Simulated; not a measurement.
# The cost of calculations on CuGaNH4S

CuGaNH4S (SMILES [NH3+][Cu-][Ga+][SH]) has 8 atoms, and is taken here with a charge of +1 and with spin multiplicity 3, which need not be its ground state. A run at the PBE0/def2-TZVPD level (221 basis functions) took 41 s, on 2 threads of an Intel Xeon Platinum 8488C (Sapphire Rapids). Every run below took under a minute.

Neighbour distances include: Cu–Ga 2.26 Å, Ga–S 2.17 Å, Cu–N 1.96 Å, S–H 1.36 Å. Single point, run with an electronic-structure code. Settings: def2-TZVPD (221 functions); unrestricted. PBE0 took 41 s on 2 threads of an Intel Xeon Platinum 8488C (Sapphire Rapids). Result: energy −4019.80946 hartree.

Another geometry was used too. Neighbour distances include: Cu–Ga 2.37 Å, Ga–S 2.23 Å, Cu–N 2.02 Å, S–H 1.34 Å. Single point, computed with an electronic-structure code. Settings: def2-SVP (115 functions); unrestricted; no search from other starts. r²SCAN-D4 took 7.5 s on 2 threads of an Intel Xeon Platinum 8488C (Sapphire Rapids). Result: energy −4019.74908 hartree.

The PBE0/def2-TZVPD run was launched with `dft run input.yaml --threads 2 --pin off --max-ram 4350MiB --events-out events.jsonl --progress --plain --runs-dir runs`.

Each time is the wall time of a single run on a host shared with other jobs, which makes it rough. The times of the program are those of a development build of December 2026. Unless noted, its times include a search for a lower state from other starts. The results hold for the settings shown, and need not be converged.
